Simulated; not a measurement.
# CFLiS: results and run times by method

CFLiS (SMILES [F][Li-][C+]=S) has 4 atoms, and is taken here as neutral and with spin multiplicity 3, which need not be its ground state. A run at the PBE0/def2-TZVPD level (140 basis functions) needed 68 s, on 2 threads of an Arm Neoverse V1. Every run below took under five minutes.

Neighbour distances: C–S 1.52 Å, Li–F 1.59 Å, Li–C 2.18 Å. Single point, run with an electronic-structure code. Settings: def2-TZVPD (140 functions); unrestricted. PBE0 took 68 s on 2 threads of an Arm Neoverse V1. Result: energy −543.28202 hartree.

Another geometry was used too. Neighbour distances: C–S 1.51 Å, Li–F 1.54 Å, Li–C 2.09 Å. Single point, computed with an electronic-structure code. Settings: def2-SVP (55 functions); unrestricted; no search from other starts. r²SCAN-D4 took 9.0 s on 2 threads of an Arm Neoverse V1. Result: energy −543.17945 hartree.

The PBE0/def2-TZVPD run was launched with `dft run input.yaml --threads 2 --pin off --max-ram 4350MiB --events-out events.jsonl --progress --plain --runs-dir runs`.

Each time is the wall time of a single run on a host shared with other jobs, which makes it rough. The times of the program are those of a development build of December 2026. Unless noted, its times include a search for a lower state from other starts. The results hold for the settings shown, and need not be converged.
